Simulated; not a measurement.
# How long does B3LYP take for TiSiH6O7?

TiSiH6O7 has 15 atoms, and is taken here as neutral and with spin multiplicity 3, which need not be its ground state. A run at the B3LYP-D3(BJ)-ATM/aug-pcseg-2 level (591 basis functions) took 52 s, on one NVIDIA H100 GPU and 4 threads of an AMD EPYC 7R13 (Zen 3). Every run below took under five minutes.

Neighbour distances: Ti–Si 3.24 Å, Ti–O 1.74 to 1.84 Å, Si–O 1.62 to 1.64 Å, O–H 0.94 to 1.03 Å. The geometry need not be a minimum. Single point, computed with an electronic-structure code. Settings: aug-pcseg-2 (591 functions); unrestricted. B3LYP-D3(BJ)-ATM took 52 s on one NVIDIA H100 GPU and 4 threads of an AMD EPYC 7R13 (Zen 3). Result: energy −1669.73942 hartree.

Another geometry was used too. Neighbour distances: Ti–Si 3.19 Å, Ti–O 1.79 to 1.83 Å, Si–O 1.62 to 1.64 Å, O–H 0.96 to 0.97 Å. Single point with forces, computed with an electronic-structure code. Settings: pcseg-2 (384 functions); unrestricted. wPBEh took 1.7 min on one NVIDIA H100 GPU and 4 threads of an AMD EPYC 7R13 (Zen 3). Result: energy −1668.87226 hartree, dipole 1.36 D.

The B3LYP-D3(BJ)-ATM/aug-pcseg-2 run was launched with `dft run in.yaml --threads 4 --pin off --events-out ev --progress --plain --max-ram 41984MiB --backend cuda --devices 0, --max-vram 37GiB`.

Times are wall-clock times, each measured once on a host shared with other jobs, which makes it rough. Other jobs may have used the GPU too. The program was a development build of December 2026, and later builds may differ in speed. Unless noted, its times include a search for a lower state from other starts. Results belong to these settings; their convergence is not shown here.
